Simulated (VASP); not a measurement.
TiW2: results and run times by method

The system is a crystal of composition TiW2. A run at the r²SCAN level (3 atoms, 12×12×16 k mesh) finished in 19 min in VASP, with 1 MPI rank on an AMD EPYC (Zen 5).

Starting cell: 3 atoms, space group P-3m1, edges of 4.486, 4.486 and 2.772 Å, angles of 90°, 90° and 120°, 16.10 Å³ per atom. Relaxation of cell and atoms, computed with VASP 6.6.1. Settings: plane waves to 500 eV with PAW (Ti_sv, W_sv); a 12×12×16 k mesh; no spin polarisation. PBE took 11 min with 1 MPI rank on an AMD EPYC (Zen 5). Result: relaxed volume 16.14 Å³/atom, no gap.

Another cell: 3 atoms, space group P-3m1, edges of 4.517, 4.517 and 2.815 Å, angles of 90°, 90° and 120°, 16.58 Å³ per atom. Single point with forces and stress, computed with VASP 6.6.1. Settings: plane waves to 550 eV with PAW (Ti_sv, W_sv); a 12×12×16 k mesh; no spin polarisation. r²SCAN took 19 min with 1 MPI rank on an AMD EPYC (Zen 5). Result: no gap, pressure −8.2 GPa.

The time of r²SCAN includes a first step with PBE, which took 4.4 min.

Each step of the r²SCAN run was launched with:
    mpirun -np 1 vasp_std > vasp.out

Each time is the wall time of a single run on a host shared with other jobs, which makes it rough. Results belong to these settings; their convergence is not shown here.
